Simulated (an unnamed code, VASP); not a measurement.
# The cost of calculations on Ca3Mg13O16

The system is a periodic cell of composition Ca3Mg13O16. A run at the r²SCAN level (64 atoms, 1×1×1 shifted k mesh) needed 8.9 s in the unnamed code, on one NVIDIA H100 GPU and 2 threads of an AMD EPYC 7R13 (Zen 3).

Cell: 64 atoms, space group P4/mmm, edges of 8.706 Å, angles of 90°, 10.31 Å³ per atom. Single point with forces, populations and analysis of states, run with the unnamed code. Settings: plane waves to 500 eV with PAW; a 1×1×1 shifted k mesh; no spin polarisation; symmetry off. r²SCAN took 8.9 s on one NVIDIA H100 GPU and 2 threads of an AMD EPYC 7R13 (Zen 3). Result: gap 5.78 eV, largest force 0.085 eV/Å.

The cell is the same as above. Single point with forces and stress, run with VASP 6.6.1. Settings: plane waves to 520 eV with PAW (Ca_sv, Mg, O); a 1×1×1 shifted k mesh; no spin polarisation; symmetry off. PBEsol result: gap 4.85 eV, pressure −0.1 GPa, largest force 0.046 eV/Å.

A busy host probably lengthened the run of PBEsol.

The r²SCAN run was launched with `dft run in.yaml --threads 2 --pin off --max-ram 30400MiB --runs-dir r --events-out ev --progress --plain --backend cuda --devices 0, --max-vram 18GiB`.

Each time is the wall time of a single run on a shared host, where other jobs can slow it. Other jobs may have used the GPU too. The unnamed code was a development build of December 2026, and later builds may differ in speed. Gaps are read on the k mesh, which can miss the band edges. The 1×1×1 mesh is coarse, and a denser one would cost more. Results belong to these settings; their convergence is not shown here.
